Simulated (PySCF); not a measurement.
# Timings for CH7GeNOSi: PBE and PBE0

CH7GeNOSi (SMILES O=[CH][GeH2][NH][SiH3]) has 12 atoms, and is taken here as neutral and with spin multiplicity 1. An NMR calculation at the PBE0/pcSseg-1 level (151 basis functions) needed 28 s in PySCF, on 1 thread of an Arm Neoverse N1. Every run below took under five minutes.

Neighbour distances include: Ge–N 1.82 Å, Ge–C 2.00 Å, Si–N 1.73 Å, C–O 1.20 Å. NMR calculations, run with PySCF 2.14.0 (with in-house routines). Settings: density fitting. Hardware for each run: 1 thread of an Arm Neoverse N1.

| Method | Basis | Mean C shielding (ppm) | Mean H shielding (ppm) | HOMO–LUMO gap (eV) | Wall time | Notes |
| --- | --- | --- | --- | --- | --- | --- |
| PBE | pcSseg-2 (312 functions) | −71.5 | 25.65 | 3.02 | 1.8 min |  |
| PBE0 | pcSseg-1 (151 functions) | −62.3 | 26.05 | 5.70 | 28 s | continuum solvent, tetrahydrofuran |

No ratio is drawn from the two times, since the runs differ in settings.

Each time is the wall time of a single run on a host shared with other jobs, which makes it rough. The results hold for the settings shown, and need not be converged.
